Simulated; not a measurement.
# CH2GaSb: results and run times by method

CH2GaSb has 5 atoms, and is taken here as neutral and with spin multiplicity 3, which need not be its ground state. A run at the PBE0/def2-TZVPD level (165 basis functions) finished in 33 s, on 1 thread of an Intel Xeon at 2.5 GHz (Skylake/Cascade Lake).

Neighbour distances: C–Sb 2.17 Å, Ga–C 2.05 Å, C–H 1.11 Å. Single point with forces, computed with an electronic-structure code. Settings: def2-TZVPD (165 functions); unrestricted; core potential. PBE0 took 33 s on 1 thread of an Intel Xeon at 2.5 GHz (Skylake/Cascade Lake). Result: energy −2204.09377 hartree, dipole 1.02 D.

Another geometry was used too. Neighbour distances: C–Sb 2.18 Å, Ga–C 2.13 Å, C–H 1.10 Å. Single point, computed with an electronic-structure code. Settings: def2-SVP (82 functions); unrestricted; no search from other starts; core potential. r²SCAN-D4 took 11 s on 1 thread of an Intel Xeon at 2.5 GHz (Skylake/Cascade Lake). Result: energy −2204.14897 hartree.

The PBE0/def2-TZVPD run was launched with `dft run input.yaml --threads 1 --pin off --max-ram 2610MiB --events-out events.jsonl --progress --plain --runs-dir runs`.

Each time is the wall time of a single run on a host shared with other jobs, which makes it rough. The program was a development build of December 2026, and later builds may differ in speed. Unless noted, its times include a search for a lower state from other starts. The results hold for the settings shown, and need not be converged.
